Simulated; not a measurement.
# CH2SSe at 6 levels of theory: results, times and hardware

CH2SSe (SMILES C1S[Se]1) has 5 atoms, and is taken here as neutral and with spin multiplicity 1. A run at the CCSD(T)/def2-TZVPP level (149 basis functions) needed 30 s, on 2 threads of an Arm Neoverse V1. Every run below took under a minute.

Neighbour distances: Se–S 2.21 Å, C–Se 1.94 Å, C–S 1.78 Å, C–H 1.08 Å. Single points, run with an electronic-structure code. Settings: def2-TZVPP (149 functions). Each run used 2 threads of an Arm Neoverse V1.
- PBE-D4: 1.7 s; energy −2838.49032 hartree
- r²SCAN-D4: 4.2 s; energy −2839.00215 hartree
- B3LYP-D4: 2.7 s; energy −2839.12255 hartree
- PBE0-D4: 2.7 s; energy −2838.59907 hartree, HOMO–LUMO gap 4.14 eV
- ωB97M-V: 8.5 s; energy −2838.88920 hartree
- CCSD(T) (15 frozen orbitals): 30 s; energy −2837.07001 hartree, correlation energy −0.66256 hartree

On like hardware and at like settings, r²SCAN-D4 took about 2.4 times as long as PBE-D4, ωB97M-V about 5.0 times and CCSD(T) about 17 times.

The CCSD(T) run was launched with `dft run in.yaml --threads 2 --pin off --events-out ev --progress --plain --max-ram 4352MiB`.

Each time is the wall time of a single run on a shared host, where other jobs can slow it. The program was a development build of December 2026, and later builds may differ in speed. Unless noted, its times include a search for a lower state from other starts. The results hold for the settings shown, and need not be converged.
